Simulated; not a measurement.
Timings for AlBOCl: HF and r²SCAN

AlBOCl (SMILES [B][O][Al][Cl]) has 4 atoms, and is taken here as neutral and with spin multiplicity 2. A run at the r²SCAN-D4/def2-SVP level (64 basis functions) took 5.5 s, on 1 thread of an Intel Xeon at 2.5 GHz (Skylake/Cascade Lake). Every run below took under ten seconds.

Neighbour distances: Al–Cl 2.06 Å, Al–O 1.75 Å, B–O 1.23 Å. Single points, run with an electronic-structure code. Settings: unrestricted. Hardware for each run: 1 thread of an Intel Xeon at 2.5 GHz (Skylake/Cascade Lake).

Method     Basis                    Energy (hartree)  Wall time  Notes
r²SCAN-D4  def2-SVP (64 functions)  −802.34917        5.5 s      no search from other starts
HF         STO-3G (28 functions)    −791.87056        1.9 s

No cost ratio is given, since the runs differ in settings.

The r²SCAN-D4/def2-SVP run was launched with:
    dft run input.yaml --threads 1 --pin off --max-ram 2610MiB --events-out events.jsonl --progress --plain --runs-dir runs

Each time is the wall time of a single run on a host shared with other jobs, which makes it rough. The times of the program are those of a development build of December 2026. Unless noted, its times include a search for a lower state from other starts. The results hold for the settings shown, and need not be converged.
